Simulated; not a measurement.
# CH6FGeNO: results and run times by method

CH6FGeNO (SMILES [NH2][GeH]([OH])[CH2]F) has 11 atoms, and is taken here as neutral and with spin multiplicity 1. A run at the CCSD(T)/def2-TZVPP level (256 basis functions) needed 5.6 min, on 4 threads of an Arm Neoverse V2. Every run below took under ten minutes.

Neighbour distances include: Ge–O 1.78 Å, Ge–N 1.82 Å, Ge–C 1.98 Å, C–F 1.39 Å. Single points, computed with an electronic-structure code. Each one ran with 4 threads of an Arm Neoverse V2.

| Method | Basis | Energy (hartree) | Correlation energy (hartree) | HOMO–LUMO gap (eV) | Dipole (D) | Wall time | Notes |
| --- | --- | --- | --- | --- | --- | --- | --- |
| BLYP-D4 | def2-TZVPP (256 functions) | −2348.69838 | – | 5.57 | – | 2.5 s |  |
| revPBE-D4 | def2-TZVPP (256 functions) | −2348.45938 | – | 5.71 | – | 2.2 s |  |
| B97M-V | def2-TZVPP (256 functions) | −2348.23138 | – | 6.30 | – | 10 s |  |
| r²SCAN-D4 | def2-TZVPP (256 functions) | −2348.54998 | – | 6.44 | 1.66 | 5.5 s | also forces |
| HSE06-D4 | def2-TZVPP (256 functions) | −2348.13305 | – | 7.25 | – | 3.8 s |  |
| PBE0-D4 | def2-TZVPP (256 functions) | −2348.14553 | – | 8.04 | – | 3.5 s |  |
| ωB97X-V | def2-TZVPP (256 functions) | −2348.41328 | – | 12.51 | – | 8.5 s |  |
| PBE-QIDH | def2-TZVPP (256 functions) | −2347.78137 | – | – | – | 6.5 s | 13 frozen orbitals |
| MP2 | def2-QZVPP (497 functions) | −2347.15533 | −1.47020 | – | – | 29 s | 13 frozen orbitals |
| RPA@PBE | def2-TZVPP (256 functions) | −2347.31897 | −1.76400 | – | – | 6.5 s | 13 frozen orbitals |
| CCSD(T) | def2-TZVPP (256 functions) | −2346.82873 | −1.19832 | – | – | 5.6 min | 13 frozen orbitals |

On like hardware and at like settings, PBE-QIDH/def2-TZVPP took about 2.6 times as long as BLYP-D4/def2-TZVPP, RPA@PBE/def2-TZVPP about 2.6 times and CCSD(T)/def2-TZVPP about 140 times. No ratio to BLYP-D4/def2-TZVPP is drawn for r²SCAN-D4/def2-TZVPP or MP2/def2-QZVPP, since the runs differ in settings.

The CCSD(T)/def2-TZVPP run was launched with `dft run in.yaml --threads 4 --pin off --events-out ev --progress --plain --max-ram 10444MiB`.

Each time is the wall time of a single run on a shared host, where other jobs can slow it. The times of the program are those of a development build of December 2026. Unless noted, its times include a search for a lower state from other starts. Results belong to these settings; their convergence is not shown here.
